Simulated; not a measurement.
# Timings for HfS3: PBE and r²SCAN

The system is a crystal of composition HfS3. A relaxation of cell and atoms at the r²SCAN level (8 atoms, 3×3×4 k mesh) took 71 s, on 1 thread of an Arm Neoverse V2.

Starting cell: 8 atoms, space group P6_3/mmc, edges of 6.245, 6.245 and 5.013 Å, angles of 90°, 90° and 120°, 21.16 Å³ per atom. Relaxations of cell and atoms, run with an electronic-structure code. Settings: a 3×3×4 k mesh; no spin polarisation.
- PBE (plane waves to 420 eV with PAW): 59 s on 1 thread of an Arm Neoverse N1; relaxed volume 17.01 Å³/atom, no gap
- r²SCAN (plane waves to 500 eV with PAW): 71 s on 1 thread of an Arm Neoverse V2; relaxed volume 16.93 Å³/atom, no gap

No ratio is drawn from the two times, since the runs differ in hardware and settings.

The r²SCAN run was launched with `dft run input.yaml --threads 1 --pin off --max-ram 3072MiB --backend cpu --events-out ev --progress --plain --runs-dir out`.

Each time is the wall time of a single run on a host shared with other jobs, which makes it rough. The times of the program are those of a development build of December 2026. The results hold for the settings shown, and need not be converged.
